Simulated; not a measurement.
# What PBE and CCSD(T) cost for Si2NH5O2ClF

Si2NH5O2ClF (SMILES O[Si](O)(F)N[SiH2]Cl) has 12 atoms, and is taken here as neutral and with spin multiplicity 1. A run at the CCSD(T)/def2-TZVPP level (320 basis functions) finished in 13 s, on one NVIDIA H100 GPU and 2 threads of an AMD EPYC 7R13 (Zen 3). Every run below took under a minute.

Neighbour distances include: Si–Cl 2.07 Å, Si–F 1.59 Å, Si–O 1.62 to 1.63 Å, Si–N 1.70 to 1.71 Å. Single points, run with an electronic-structure code. Each run used one NVIDIA H100 GPU and 2 threads of an AMD EPYC 7R13 (Zen 3).

| Method | Basis | Energy (hartree) | Correlation energy (hartree) | HOMO–LUMO gap (eV) | Dipole (D) | Wall time | Notes |
| --- | --- | --- | --- | --- | --- | --- | --- |
| PBE-D4 | def2-TZVPP (320 functions) | −1346.91367 | – | 6.29 | 1.82 | 10 s | also forces |
| r²SCAN-D4 | def2-TZVPP (320 functions) | −1347.50122 | – | 7.16 | 1.84 | 9.5 s | also forces |
| PBE0-D4 | def2-TZVPP (320 functions) | −1347.01379 | – | 8.62 | – | 8.5 s |  |
| ωB97M-V | def2-TZVPP (320 functions) | −1347.57825 | – | 12.47 | 1.80 | 8.0 s | also forces |
| ωB97X-V | def2-TZVPP (320 functions) | −1347.45814 | – | 12.99 | – | 6.5 s |  |
| B2PLYP | def2-TZVPP (320 functions) | −1347.16586 | – | – | – | 4.9 s | 19 frozen orbitals |
| MP2 | def2-QZVPP (588 functions) | −1345.91381 | −1.47416 | – | – | 5.5 s | 19 frozen orbitals |
| CCSD(T) | def2-TZVPP (320 functions) | −1345.83927 | −1.44650 | – | – | 13 s | 19 frozen orbitals |

No ratio to PBE-D4/def2-TZVPP is drawn for the higher levels, because of different settings or a GPU on a shared host.

The CCSD(T)/def2-TZVPP run was launched with `dft run in.yaml --threads 2 --pin off --events-out ev --progress --plain --max-ram 32768MiB --backend cuda --devices 0, --max-vram 18GiB`.

Each time is the wall time of a single run on a host shared with other jobs, which makes it rough. Other jobs may have used the GPU too. The program was a development build of December 2026, and later builds may differ in speed. Unless noted, its times include a search for a lower state from other starts. Results belong to these settings; their convergence is not shown here.
